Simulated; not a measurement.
# C3HFS: results and run times by method

C3HFS has 6 atoms, and is taken here as neutral and with spin multiplicity 1. A run at the CCSD(T)/def2-TZVPP level (180 basis functions) took 70 s, on 2 threads of an Arm Neoverse V2. Every run below took under five minutes.

Neighbour distances: C–S 1.77 to 2.02 Å, C–F 1.32 Å, C–C 1.31 to 1.40 Å, C–H 1.08 Å. Single points, computed with an electronic-structure code. Each one ran with 2 threads of an Arm Neoverse V2.

| Method | Basis | Energy (hartree) | Correlation energy (hartree) | HOMO–LUMO gap (eV) | Dipole (D) | Wall time | Notes |
| --- | --- | --- | --- | --- | --- | --- | --- |
| BLYP-D4 | def2-TZVPP (180 functions) | −612.81336 | – | 2.13 | – | 2.0 s |  |
| revPBE-D4 | def2-TZVPP (180 functions) | −612.73452 | – | 2.19 | – | 2.0 s |  |
| B97M-V | def2-TZVPP (180 functions) | −612.71079 | – | 2.72 | – | 9.0 s |  |
| r²SCAN-D4 | def2-TZVPP (180 functions) | −612.70791 | – | 2.54 | 2.30 | 4.9 s | also forces |
| CAM-B3LYP-D4 | def2-TZVPP (180 functions) | −612.75475 | – | 6.64 | – | 3.4 s |  |
| HSE06-D4 | def2-TZVPP (180 functions) | −612.45223 | – | 3.50 | – | 3.3 s |  |
| PBE0-D4 | def2-TZVPP (180 functions) | −612.46939 | – | 4.27 | – | 3.1 s |  |
| B2PLYP | def2-TZVPP (180 functions) | −612.55901 | – | – | – | 4.9 s | 9 frozen orbitals |
| MP2 | def2-QZVPP (328 functions) | −611.98622 | −0.95602 | – | – | 20 s | 9 frozen orbitals |
| RPA@PBE | def2-TZVPP (180 functions) | −612.32551 | −1.37842 | – | – | 4.9 s | 9 frozen orbitals |
| CCSD(T) | def2-TZVPP (180 functions) | −611.95764 | −0.94801 | – | – | 70 s | 9 frozen orbitals |

On like hardware and at like settings, B2PLYP/def2-TZVPP took about 2.4 times as long as BLYP-D4/def2-TZVPP, RPA@PBE/def2-TZVPP about 2.4 times and CCSD(T)/def2-TZVPP about 35 times. No ratio to BLYP-D4/def2-TZVPP is drawn for r²SCAN-D4/def2-TZVPP or MP2/def2-QZVPP, since the runs differ in settings.

The CCSD(T)/def2-TZVPP run was launched with `dft run in.yaml --threads 2 --pin off --events-out ev --progress --plain --max-ram 4352MiB`.

Each time is the wall time of a single run on a host shared with other jobs, which makes it rough. The program was a development build of December 2026, and later builds may differ in speed. Unless noted, its times include a search for a lower state from other starts. Results belong to these settings; their convergence is not shown here.
